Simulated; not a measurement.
# How long does CCSDT(Q) take for GeN2H?

GeN2H has 4 atoms, and is taken here with a charge of +1 and with spin multiplicity 3, which need not be its ground state. A run at the CCSDT(Q)/cc-pVDZ level (60 basis functions) needed 76 s, on 1 thread of an Arm Neoverse V1. Every run below took under five minutes.

Neighbour distances: Ge–N 2.06 Å, N–N 1.10 Å, Ge–H 1.59 Å. Single points, computed with an electronic-structure code. Each run used 1 thread of an Arm Neoverse V1.

| Method | Basis | Energy (hartree) | Correlation energy (hartree) | Wall time | Notes |
| --- | --- | --- | --- | --- | --- |
| PBE | cc-pVDZ (60 functions) | −2186.26280 | – | 2.0 s | unrestricted |
| r²SCAN | cc-pVDZ (60 functions) | −2186.62540 | – | 5.5 s | unrestricted |
| HF | cc-pVDZ (60 functions) | −2184.49776 | – | 3.4 s | unrestricted |
| B3LYP | cc-pVDZ (60 functions) | −2186.73820 | – | 2.9 s | unrestricted |
| PBE0 | cc-pVDZ (60 functions) | −2186.30823 | – | 3.0 s | unrestricted |
| ωB97M-V | cc-pVDZ (60 functions) | −2186.55434 | – | 13 s | unrestricted |
| B2PLYP | cc-pVDZ (60 functions) | −2186.18774 | – | 4.1 s | 16 frozen orbitals; unrestricted |
| MP2 | 6-31G* (67 functions) | −2184.58463 | −0.36173 | 7.0 s | 16 frozen orbitals; restricted open-shell |
| RPA@PBE | cc-pVDZ (60 functions) | −2185.02814 | −0.57504 | 4.9 s | 16 frozen orbitals; unrestricted |
| CCSD(T) | cc-pVDZ (60 functions) | −2184.88748 | −0.38971 | 11 s | 16 frozen orbitals; unrestricted |
| CCSDT(Q) | cc-pVDZ (60 functions) | −2184.89018 | −0.39241 | 76 s | 16 frozen orbitals; unrestricted |

No ratio to PBE/cc-pVDZ is drawn for the higher levels, because of different settings or searches for a lower state. CCSDT(Q)/cc-pVDZ lies 2.70 millihartree below CCSD(T)/cc-pVDZ.

The CCSDT(Q)/cc-pVDZ run was launched with `dft run in.yaml --threads 1 --pin off --events-out ev --progress --plain --max-ram 2393MiB`.

Each time is the wall time of a single run on a host shared with other jobs, which makes it rough. The program was a development build of December 2026, and later builds may differ in speed. Unless noted, its times include a search for a lower state from other starts. Results belong to these settings; their convergence is not shown here.
